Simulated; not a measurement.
# How long does CCSD(T) take for Ca2Si2?

Ca2Si2 has 4 atoms, and is taken here with a charge of +1 and with spin multiplicity 4, which need not be its ground state. A run at the CCSD(T)/def2-TZVPP level (156 basis functions) took 79 s, on 4 threads of an Arm Neoverse V1, building on an earlier run. Every run below took under five minutes.

Neighbour distances: Ca–Si 2.92 Å, Si–Si 2.20 Å. Single points, computed with an electronic-structure code. Settings: unrestricted; no search from other starts. Each one ran with 4 threads of an Arm Neoverse V1.

| Method | Basis | Energy (hartree) | Correlation energy (hartree) | Wall time | Notes |
| --- | --- | --- | --- | --- | --- |
| BLYP-D4 | def2-TZVP (146 functions) | −1933.93352 | – | 3.9 s | started from an earlier run |
| PBE-D4 | def2-TZVP (146 functions) | −1933.18518 | – | 3.3 s | started from an earlier run |
| B97M-V | def2-TZVP (146 functions) | −1933.42206 | – | 15 s | started from an earlier run |
| r²SCAN-D4 | def2-TZVP (146 functions) | −1933.78221 | – | 10 s | started from an earlier run |
| HF | 6-31G (80 functions) | −1930.99234 | – | 2.1 s |  |
| PBE0-D4 | def2-TZVP (146 functions) | −1933.31541 | – | 7.0 s | started from an earlier run |
| r²SCAN0-D4 | def2-TZVP (146 functions) | −1933.76626 | – | 11 s | started from an earlier run |
| r²SCANh-D4 | def2-TZVP (146 functions) | −1933.77531 | – | 12 s | started from an earlier run |
| B2PLYP | def2-TZVP (146 functions) | −1933.35848 | – | 9.5 s | 20 frozen orbitals; started from an earlier run |
| MP2 | def2-TZVP (146 functions) | −1931.72830 | −0.57862 | 5.5 s | 20 frozen orbitals; started from an earlier run |
| RPA@PBE | def2-TZVP (146 functions) | −1932.08211 | −0.99493 | 4.5 s | 20 frozen orbitals; started from an earlier run |
| CCSD(T) | def2-TZVPP (156 functions) | −1931.81746 | −0.66771 | 79 s | 20 frozen orbitals; started from an earlier run |

No ratio to PBE-D4/def2-TZVP is drawn for the higher levels, because of different settings or a start from an earlier run. ⟨S²⟩ of the unrestricted determinant reaches 4.04, against 3.75 for a pure spin state. The T1 diagnostic reaches 0.068, so coupled cluster is less dependable here than usual.

The CCSD(T)/def2-TZVPP run was launched with `dft run in.yaml --threads 4 --pin off --events-out ev --progress --plain --max-ram 3916MiB`.

Each time is the wall time of a single run on a shared host, where other jobs can slow it. The times of the program are those of a development build of December 2026. Results belong to these settings; their convergence is not shown here.
